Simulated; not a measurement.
# SiNH3OClF: results and run times by method

SiNH3OClF (SMILES [NH3+][Si-](=O)(F)Cl) has 8 atoms, and is taken here as neutral and with spin multiplicity 1. A run at the MP2/def2-TZVPP level (219 basis functions) took 9.0 s, on 1 thread of an Intel Xeon Platinum 8259CL (Cascade Lake). Every run below took under a minute.

Neighbour distances include: Si–Cl 2.08 Å, Si–F 1.63 Å, Si–O 1.53 Å, Si–N 1.97 Å. Single points, computed with an electronic-structure code. Each one ran with 1 thread of an Intel Xeon Platinum 8259CL (Cascade Lake).
- PBE0 (def2-TZVPD, 233 functions; also forces): 15 s; energy −981.11221 hartree, HOMO–LUMO gap 6.65 eV, dipole 7.13 D
- MP2 (def2-TZVPP, 219 functions; 13 frozen orbitals): 9.0 s; energy −980.25211 hartree, correlation energy −1.01926 hartree
- CCSD(T) (def2-SVP, 93 functions; 13 frozen orbitals): 9.0 s; energy −979.48551 hartree, correlation energy −0.82349 hartree

No ratio to PBE0/def2-TZVPD is drawn for MP2/def2-TZVPP or CCSD(T)/def2-SVP, since the runs differ in settings.

Another geometry was used too. Neighbour distances include: Si–Cl 2.01 Å, Si–F 1.61 Å, Si–O 1.51 Å, Si–N 1.99 Å. Single point, computed with an electronic-structure code. Settings: def2-SVP (93 functions); no search from other starts. r²SCAN-D4 took 2.7 s on 1 thread of an Intel Xeon Platinum 8259CL (Cascade Lake). Result: energy −980.89590 hartree, HOMO–LUMO gap 5.96 eV.

The MP2/def2-TZVPP run was launched with `dft run input.yaml --threads 1 --pin off --max-ram 2610MiB --events-out events.jsonl --progress --plain --runs-dir runs`.

Each time is the wall time of a single run on a shared host, where other jobs can slow it. The program was a development build of December 2026, and later builds may differ in speed. Unless noted, its times include a search for a lower state from other starts. Results belong to these settings; their convergence is not shown here.
